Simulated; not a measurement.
# The cost of calculations on GeSi2H5F2

GeSi2H5F2 has 10 atoms, and is taken here with a charge of +1 and with spin multiplicity 1. A run at the r²SCAN-D4/def2-SVP level (121 basis functions) needed 2.9 s, on 2 threads of an Arm Neoverse V2.

Neighbour distances: Si–Si 2.35 Å, Si–F 1.75 Å, Ge–H 1.63 Å, Si–H 1.46 Å. No bond of normal length joins Si2H4F2 and GeH, which come within 2.27 Å. Single points, run with an electronic-structure code. Hardware for each run: 2 threads of an Arm Neoverse V2.

| Method | Basis | Energy (hartree) | HOMO–LUMO gap (eV) | Wall time | Notes |
| --- | --- | --- | --- | --- | --- |
| r²SCAN-D4 | def2-SVP (121 functions) | −2857.72424 | 3.83 | 2.9 s | no search from other starts |
| HF | STO-3G (51 functions) | −2821.80278 | – | 0.30 s |  |

No ratio is drawn from the two times, since the runs differ in settings.

The r²SCAN-D4/def2-SVP run was launched with `dft run input.yaml --threads 2 --pin off --max-ram 4350MiB --events-out events.jsonl --progress --plain --runs-dir runs`.

Times are wall-clock times, each measured once on a shared host, where other jobs can slow it. The times of the program are those of a development build of December 2026. Unless noted, its times include a search for a lower state from other starts. Results belong to these settings; their convergence is not shown here.
